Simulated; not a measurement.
# AlH3OF: results and run times by method

AlH3OF (SMILES [OH2+][AlH][F]) has 6 atoms, and is taken here with a charge of +1 and with spin multiplicity 1. A run at the CCSD(T)/def2-TZVPP level (146 basis functions) needed 12 s, on 2 threads of an Arm Neoverse V1. Every run below took under a minute.

Neighbour distances: Al–F 1.61 Å, Al–O 1.85 Å, Al–H 1.54 Å, O–H 0.97 Å. Single points, run with an electronic-structure code. Settings: def2-TZVPP (146 functions). Hardware for each run: 2 threads of an Arm Neoverse V1.
- PBE-D4: 1.1 s; energy −418.90075 hartree
- r²SCAN-D4: 2.6 s; energy −419.11241 hartree
- B3LYP-D4: 1.4 s; energy −419.24717 hartree
- PBE0-D4: 1.2 s; energy −418.92563 hartree, HOMO–LUMO gap 9.56 eV
- ωB97M-V: 4.8 s; energy −419.15147 hartree
- CCSD(T) (7 frozen orbitals): 12 s; energy −418.51071 hartree, correlation energy −0.59608 hartree

With matching settings and hardware, r²SCAN-D4 took about 2.3 times as long as PBE-D4, ωB97M-V about 4.1 times and CCSD(T) about 10 times.

The CCSD(T) run was launched with `dft run in.yaml --threads 2 --pin off --events-out ev --progress --plain --max-ram 4352MiB`.

Each time is the wall time of a single run on a shared host, where other jobs can slow it. The times of the program are those of a development build of December 2026. Unless noted, its times include a search for a lower state from other starts. Results belong to these settings; their convergence is not shown here.
